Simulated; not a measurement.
# How long does ωB97M-V take for Ga2H2?

Ga2H2 has 4 atoms, and is taken here with a charge of +1 and with spin multiplicity 4, which need not be its ground state. A run at the ωB97M-V/cc-pVDZ level (64 basis functions) needed 7.0 s, on 4 threads of an Arm Neoverse V1. Every run below took under a minute.

Neighbour distances: Ga–Ga 2.57 Å, Ga–H 1.58 Å. Single point, run with an electronic-structure code. Settings: cc-pVDZ (64 functions); unrestricted. ωB97M-V took 7.0 s on 4 threads of an Arm Neoverse V1. Result: energy −3850.18806 hartree.

The starting geometry is the same as above. Geometry optimisation, computed with an electronic-structure code. Settings: def2-TZVP (108 functions); unrestricted; no search from other starts. PBE-D4 took 25 s on 4 threads of an Arm Neoverse V1. Result: energy −3849.92423 hartree.

The ωB97M-V/cc-pVDZ run was launched with `dft run in.yaml --threads 4 --pin off --events-out ev --progress --plain --max-ram 3916MiB`.

Each time is the wall time of a single run on a shared host, where other jobs can slow it. The program was a development build of December 2026, and later builds may differ in speed. Unless noted, its times include a search for a lower state from other starts. The results hold for the settings shown, and need not be converged.
